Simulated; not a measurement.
CoGa12O18: results and run times by method

The system is a supercell of composition CoGa12O18 with a charge of +1 per cell. A run at the r²SCANh level (31 atoms, 1×1×1 shifted k mesh) needed 32 s, on 8 threads of an Intel Xeon 6975P-C (Granite Rapids). Every run below took under a minute.

Cell: 31 atoms, edges of 9.250, 5.877 and 6.416 Å, angles of 103.3°, 103.9° and 90°, 10.61 Å³ per atom. Single points with forces, run with an electronic-structure code. Settings: a 1×1×1 shifted k mesh; no spin polarisation. Each one ran with 8 threads of an Intel Xeon 6975P-C (Granite Rapids).

Method   Basis                         Gap (eV)  Largest force (eV/Å)  Wall time
PBE      PAW (an earlier set), 420 eV  0.04      8.572                 2.5 s
r²SCANh  PAW (an earlier set), 500 eV  1.70      8.564                 32 s

No ratio is drawn from the two times, since the runs differ in settings. At one k point in this cell, the results of r²SCANh may be off. The forces show that the atoms are well away from equilibrium.

The r²SCANh run was launched with:
    dft run input.yaml --threads 8 --pin off --max-ram 19783MiB --backend cpu --events-out ev --progress --plain --runs-dir out

Each time is the wall time of a single run on a shared host, where other jobs can slow it. The times of the program are those of a development build of December 2026. Gaps lie between the cell's highest filled and lowest empty level on the k mesh. The 1×1×1 mesh is coarse, and a denser one would cost more. The results hold for the settings shown, and need not be converged.
